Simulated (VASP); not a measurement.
# PaBi: results and run times by method

The system is a crystal of composition PaBi. A run at the r²SCAN level (2 atoms, 10×10×10 k mesh) took 17 min in VASP, with 1 MPI rank on an Intel Xeon.

Cell: 2 atoms, space group Fm-3m, edges of 4.458 Å, angles of 60°, 31.33 Å³ per atom. Single points with populations and fields on a grid, computed with VASP 6.6.1. Settings: a 10×10×10 k mesh; spin-polarised.

| Method | Basis | Gap (eV) | Pressure (GPa) | Wall time | Hardware |
| --- | --- | --- | --- | --- | --- |
| PBE | PAW (Bi_d, Pa), 500 eV | none | 0.1 | 2.1 min | 1 MPI rank, AMD EPYC (Zen 5) |
| r²SCAN | PAW (Bi_d, Pa), 800 eV | none | −0.3 | 17 min | 1 MPI rank, Intel Xeon |

No ratio is drawn from the two times, since the runs differ in hardware and settings. The time of r²SCAN includes a first step with PBE, which took 3.9 min.

Each step of the r²SCAN run was launched with `mpirun -np 1 vasp_std > vasp.out`.

Times are wall-clock times, each measured once on a host shared with other jobs, which makes it rough. The results hold for the settings shown, and need not be converged.
